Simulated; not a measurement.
# The cost of calculations on Hf31BiHO64

The system is a supercell of composition Hf31BiHO64 with a charge of +1 per cell. A run at the HSE06 level (97 atoms, 1×1×1 shifted k mesh) needed 1.8 min, on one NVIDIA GB200 GPU and 8 threads of an Arm Neoverse V2. Every run below took under five minutes.

Cell: 97 atoms, edges of 10.192, 10.353 and 10.541 Å, angles of 90°, 99.6° and 90°, 11.31 Å³ per atom. Single points with forces, populations and analysis of states, run with an electronic-structure code. Settings: a 1×1×1 shifted k mesh; spin-polarised; symmetry off.

| Method | Basis | Gap (eV) | Largest force (eV/Å) | Net moment (μB) | Wall time | Hardware |
| --- | --- | --- | --- | --- | --- | --- |
| PBE | PAW, 420 eV | 0.26 | 0.243 | 1.00 | 9.7 s | 1 × NVIDIA H100 + 4 threads, AMD EPYC 7R13 (Zen 3) |
| r²SCAN | PAW, 500 eV | 0.47 | 0.656 | 1.00 | 15 s | 1 × NVIDIA H100 + 4 threads, AMD EPYC 7R13 (Zen 3) |
| HSE06 | PAW, 420 eV | 1.14 | 0.799 | 1.00 | 1.8 min | 1 × NVIDIA GB200 + 8 threads, Arm Neoverse V2 |

No ratio to PBE is drawn for r²SCAN or HSE06, since the runs differ in hardware or settings. The gap is 0.88 eV wider with HSE06 than with PBE.

The HSE06 run was launched with `dft run in.yaml --threads 8 --pin off --max-ram 118750MiB --runs-dir r --events-out ev --progress --plain --backend cuda --devices 0, --max-vram 170GiB`.

Each time is the wall time of a single run on a shared host, where other jobs can slow it. Other jobs may have used the GPU too. The program was a development build of December 2026, and later builds may differ in speed. With spin, its times can include a search for a lower state. Gaps lie between the cell's highest filled and lowest empty level on the k mesh. Results belong to these settings; their convergence is not shown here.
